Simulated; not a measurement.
C4GeN4: results and run times by method

C4GeN4 has 9 atoms, and is taken here with a charge of −1 and with spin multiplicity 2. A run at the B97M-V/pcseg-2 level (283 basis functions) took 45 s, on one NVIDIA H100 GPU and 2 threads of an AMD EPYC 7R13 (Zen 3).

Neighbour distances: Ge–C 1.90 Å, C–N 1.15 Å. Single points, computed with an electronic-structure code.

Method  Basis                    Energy (hartree)  Wall time  Hardware                                            Notes
revPBE  6-31G (99 functions)     −2447.67246       24 s       2 threads, AMD EPYC 7R13 (Zen 3)                    unrestricted
B97M-V  pcseg-2 (283 functions)  −2448.12045       45 s       1 × NVIDIA H100 + 2 threads, AMD EPYC 7R13 (Zen 3)  restricted open-shell

No cost ratio is given, since the runs differ in hardware and settings.

The B97M-V/pcseg-2 run was launched with:
    dft run in.yaml --threads 2 --pin off --events-out ev --progress --plain --max-ram 22528MiB --backend cuda --devices 0, --max-vram 18GiB

Each time is the wall time of a single run on a host shared with other jobs, which makes it rough. Other jobs may have used the GPU too. The times of the program are those of a development build of December 2026. Unless noted, its times include a search for a lower state from other starts. Results belong to these settings; their convergence is not shown here.
